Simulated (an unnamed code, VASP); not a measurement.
# The cost of calculations on Si17N23

The system is a supercell of composition Si17N23. A run at the HSE06 level (40 atoms, 1×1×1 shifted k mesh) needed 16 s in the unnamed code, on one NVIDIA GB300 GPU and 8 threads of an Arm Neoverse V2.

Cell: 40 atoms, edges of 7.625, 7.625 and 8.731 Å, angles of 90°, 90° and 120°, 10.99 Å³ per atom. Single points with forces, populations and analysis of states, run with the unnamed code. Settings: a 1×1×1 shifted k mesh; spin-polarised; symmetry off; total moment held. Each run used one NVIDIA GB300 GPU and 8 threads of an Arm Neoverse V2.
- r²SCAN (plane waves to 500 eV with PAW): 4.8 s; gap 0.42 eV, largest force 1.015 eV/Å, net moment 1.00 μB
- HSE06 (plane waves to 420 eV with PAW): 16 s; gap 1.12 eV, largest force 1.717 eV/Å, net moment 1.00 μB

No cost ratio is given, since the runs differ in settings. The forces show that the atoms are well away from equilibrium.

Cell: 40 atoms, edges of 7.625, 7.625 and 8.731 Å, angles of 90°, 90° and 120°, 10.99 Å³ per atom. Its atoms' positions may differ from those above. Single point with forces, stress, populations and fields on a grid, computed with VASP 6.6.1. Settings: plane waves to 520 eV with PAW (N, Si); a 1×1×1 shifted k mesh; spin-polarised; symmetry off; PBEsol. Result: gap 0.20 eV, pressure 3.1 GPa, largest force 0.163 eV/Å, net moment 1.00 μB.

A busy host probably lengthened the run of PBEsol.

The HSE06 run was launched with `dft run in.yaml --threads 8 --pin off --max-ram 118750MiB --runs-dir r --events-out ev --progress --plain --backend cuda --devices 0,`.

Each time is the wall time of a single run on a shared host, where other jobs can slow it. Other jobs may have used the GPU too. The times of the unnamed code are those of a development build of December 2026. With spin, its times can include a search for a lower state. Gaps lie between the cell's highest filled and lowest empty level on the k mesh. The 1×1×1 mesh is coarse, and a denser one would cost more. Some runs may not have reached the lowest state. Results belong to these settings; their convergence is not shown here.
